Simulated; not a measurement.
AsNH2: results and run times by method

AsNH2 has 4 atoms, and is taken here as neutral and with spin multiplicity 1. A run at the CCSDT(Q)/cc-pVDZ level (51 basis functions) finished in 30 s, on 1 thread of an Arm Neoverse V1. Every run below took under a minute.

Neighbour distances: As–N 1.64 Å, As–H 1.52 Å. Single points, run with an electronic-structure code. Settings: cc-pVDZ (51 functions); unrestricted. Hardware for each run: 1 thread of an Arm Neoverse V1.

Method    Energy (hartree)  Correlation energy (hartree)  Wall time  Notes
PBE       −2291.25755       –                             2.8 s
r²SCAN    −2291.61238       –                             4.2 s
HF        −2289.62835       –                             2.8 s
B3LYP     −2291.69369       –                             2.3 s
PBE0      −2291.31274       –                             2.7 s
ωB97M-V   −2291.49746       –                             9.0 s
B2PLYP    −2291.17986       –                             9.0 s      15 frozen orbitals
RPA@PBE   −2290.06907       −0.48675                      4.2 s      15 frozen orbitals
CCSD(T)   −2289.94602       −0.31768                      9.5 s      15 frozen orbitals
CCSDT(Q)  −2289.95068       −0.32233                      30 s       15 frozen orbitals

No ratio to PBE is drawn for the higher levels, because of searches for a lower state. ⟨S²⟩ of the unrestricted determinant reaches 0.50, against 0.00 for a pure spin state. CCSDT(Q) lies 4.66 millihartree below CCSD(T). The T1 diagnostic reaches 0.091, so coupled cluster is less dependable here than usual.

Another geometry was used too. Neighbour distances: As–N 1.63 Å, As–H 1.45 to 1.55 Å. The geometry need not be a minimum. Single points, computed with an electronic-structure code. Each run used 1 thread of an Arm Neoverse V1.

Method          Basis                   Energy (hartree)  Wall time  Notes
PBE             cc-pVDZ (51 functions)  −2291.25392       2.1 s      unrestricted
SC-NEVPT2(6,5)  6-31G* (54 functions)   −2289.62148       3.4 s      frozen core

No cost ratio is given, since the runs differ in settings.

The CCSDT(Q)/cc-pVDZ run was launched with:
    dft run in.yaml --threads 1 --pin off --events-out ev --progress --plain --max-ram 2393MiB

Times are wall-clock times, each measured once on a shared host, where other jobs can slow it. The program was a development build of December 2026, and later builds may differ in speed. Unless noted, its times include a search for a lower state from other starts. The results hold for the settings shown, and need not be converged.
